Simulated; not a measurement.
# The cost of calculations on C5H4ClNSi

C5H4ClNSi (SMILES N#C[SiH]1C=CC(Cl)=C1) has 12 atoms, and is taken here as neutral and with spin multiplicity 1. A run at the r²SCAN-D4/def2-SVP level (140 basis functions) took 10 s, on 2 threads of an Intel Xeon at 2.5 GHz (Skylake/Cascade Lake). Every run below took under a minute.

Neighbour distances include: C–Cl 1.72 Å, Si–C 1.87 to 1.89 Å, C–N 1.14 Å, C–C 1.34 to 1.46 Å. Single points, computed with an electronic-structure code. Each one ran with 2 threads of an Intel Xeon at 2.5 GHz (Skylake/Cascade Lake).

| Method | Basis | Energy (hartree) | HOMO–LUMO gap (eV) | Wall time | Notes |
| --- | --- | --- | --- | --- | --- |
| r²SCAN-D4 | def2-SVP (140 functions) | −996.72061 | 3.35 | 10 s | no search from other starts |
| HF | STO-3G (52 functions) | −983.23702 | – | 3.6 s |  |

No ratio is drawn from the two times, since the runs differ in settings. A busy host probably lengthened the run of HF/STO-3G.

The r²SCAN-D4/def2-SVP run was launched with `dft run input.yaml --threads 2 --pin off --max-ram 5220MiB --events-out events.jsonl --progress --plain --runs-dir runs`.

Each time is the wall time of a single run on a shared host, where other jobs can slow it. The times of the program are those of a development build of December 2026. Unless noted, its times include a search for a lower state from other starts. Results belong to these settings; their convergence is not shown here.
